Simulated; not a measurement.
# C2H3Cl2F at 12 levels of theory: results, times and hardware

C2H3Cl2F has 8 atoms, and is taken here as neutral and with spin multiplicity 1. A run at the CCSD(T)/def2-TZVPP level (219 basis functions) needed 72 s, on 4 threads of a virtual AMD Turin. Every run below took under five minutes.

Neighbour distances: C–Cl 1.66 Å, C–F 1.35 Å, C–C 1.41 Å, C–H 1.08 to 1.24 Å. No bond of normal length joins Cl and C2H3ClF, which come within 1.81 Å. The geometry comes from a search for a transition state. Single points, run with an electronic-structure code. Hardware for each run: 4 threads of a virtual AMD Turin.

| Method | Basis | Energy (hartree) | Correlation energy (hartree) | HOMO–LUMO gap (eV) | Wall time | Notes |
| --- | --- | --- | --- | --- | --- | --- |
| BLYP-D4 | def2-TZVPP (219 functions) | −1098.23302 | – | – | 1.9 s |  |
| PBE-D4 | def2-TZVPP (219 functions) | −1097.70303 | – | – | 1.9 s |  |
| B97M-V | def2-TZVPP (219 functions) | −1097.98480 | – | – | 4.3 s |  |
| r²SCAN-D4 | def2-TZVPP (219 functions) | −1098.11522 | – | – | 2.2 s |  |
| HF | STO-3G (36 functions) | −1083.54530 | – | – | 0.25 s |  |
| B3LYP-D4 | def2-TZVPP (219 functions) | −1098.30097 | – | – | 2.4 s |  |
| PBE0-D4 | def2-TZVPP (219 functions) | −1097.77005 | – | 3.30 | 2.4 s |  |
| ωB97M-V | def2-TZVPP (219 functions) | −1098.14418 | – | – | 5.5 s |  |
| PBE-QIDH | def2-TZVPP (219 functions) | −1097.56358 | – | – | 4.2 s | 13 frozen orbitals |
| MP2 | def2-QZVPP (401 functions) | −1096.97842 | −1.05723 | – | 14 s | 13 frozen orbitals |
| RPA@PBE | def2-TZVPP (219 functions) | −1097.38720 | −1.57449 | – | 3.5 s | 13 frozen orbitals |
| CCSD(T) | def2-TZVPP (219 functions) | −1096.94907 | −1.06196 | – | 72 s | 13 frozen orbitals |

With matching settings and hardware, PBE-QIDH/def2-TZVPP took about 2.2 times as long as PBE-D4/def2-TZVPP, RPA@PBE/def2-TZVPP about 1.8 times and CCSD(T)/def2-TZVPP about 38 times. No ratio to PBE-D4/def2-TZVPP is drawn for MP2/def2-QZVPP, since the runs differ in settings.

The CCSD(T)/def2-TZVPP run was launched with `dft run in.yaml --threads 4 --pin off --events-out ev --progress --plain --max-ram 9574MiB`.

Each time is the wall time of a single run on a host shared with other jobs, which makes it rough. The times of the program are those of a development build of December 2026. Unless noted, its times include a search for a lower state from other starts. The results hold for the settings shown, and need not be converged.
